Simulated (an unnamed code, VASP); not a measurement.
Timings for Ba4HfZr3O12: PBEsol and HSE06

The system is a periodic cell of composition Ba4HfZr3O12. A run at the HSE06 level (40 atoms, 1×1×1 k mesh) finished in 11 min in VASP, with 1 MPI rank on an AMD EPYC 7R43 (Zen 3).

Cell: 40 atoms, edges of 8.348 Å, angles of 90°, 14.54 Å³ per atom. Single points with forces and stress, run with VASP 6.6.1. Settings: no spin polarisation.

Method  Basis                                 k mesh         Gap (eV)  Pressure (GPa)  Largest force (eV/Å)  Wall time  Hardware                           Notes
PBEsol  PAW (Ba_sv, Hf_pv, O, Zr_sv), 600 eV  1×1×1 shifted  4.04      0.6             0.164                 27 min     1 MPI rank, virtual AMD Turin      symmetry off
HSE06   PAW (Ba_sv, Hf_pv, O, Zr_sv), 520 eV  1×1×1          4.64      3.5             0.136                 11 min     1 MPI rank, AMD EPYC 7R43 (Zen 3)  PRECFOCK = Fast

No ratio is drawn from the two times, since the runs differ in hardware and settings. The time of HSE06 includes a first step with PBE, which took 2.6 min. A busy host probably lengthened the runs of PBEsol and HSE06.

The cell is the same as above. Single point with forces, populations and analysis of states, run with the unnamed code. Settings: plane waves to 420 eV with PAW; a 1×1×1 k mesh; no spin polarisation. HSE06 result: gap 4.67 eV, largest force 0.139 eV/Å.

Each step of the HSE06 (VASP) run was launched with:
    mpirun -np 1 vasp_gam > vasp.out

Each time is the wall time of a single run on a shared host, where other jobs can slow it. The unnamed code was a development build of December 2026. Gaps are read on the k mesh, which can miss the band edges. The 1×1×1 mesh is coarse, and a denser one would cost more. Results belong to these settings; their convergence is not shown here.
